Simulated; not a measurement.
# CH3BrSi2: results and run times by method

CH3BrSi2 has 7 atoms, and is taken here as neutral and with spin multiplicity 1. A run at the r²SCAN-D4/def2-SVP level (97 basis functions) needed 6.0 s, on 1 thread of an AMD EPYC (Zen 3). Every run below took under ten seconds.

Neighbour distances: Si–Br 2.33 Å, Si–C 1.90 to 1.94 Å, Si–H 1.51 Å, C–H 1.09 Å. Single points, computed with an electronic-structure code. Each one ran with 1 thread of an AMD EPYC (Zen 3).
- r²SCAN-D4 (def2-SVP, 97 functions; no search from other starts): 6.0 s; energy −3192.39451 hartree, HOMO–LUMO gap 1.86 eV
- HF (STO-3G, 44 functions): 0.73 s; energy −3154.97338 hartree

No ratio is drawn from the two times, since the runs differ in settings.

The r²SCAN-D4/def2-SVP run was launched with `dft run input.yaml --threads 1 --pin off --max-ram 2610MiB --events-out events.jsonl --progress --plain --runs-dir runs`.

Each time is the wall time of a single run on a host shared with other jobs, which makes it rough. The times of the program are those of a development build of December 2026. Unless noted, its times include a search for a lower state from other starts. The results hold for the settings shown, and need not be converged.
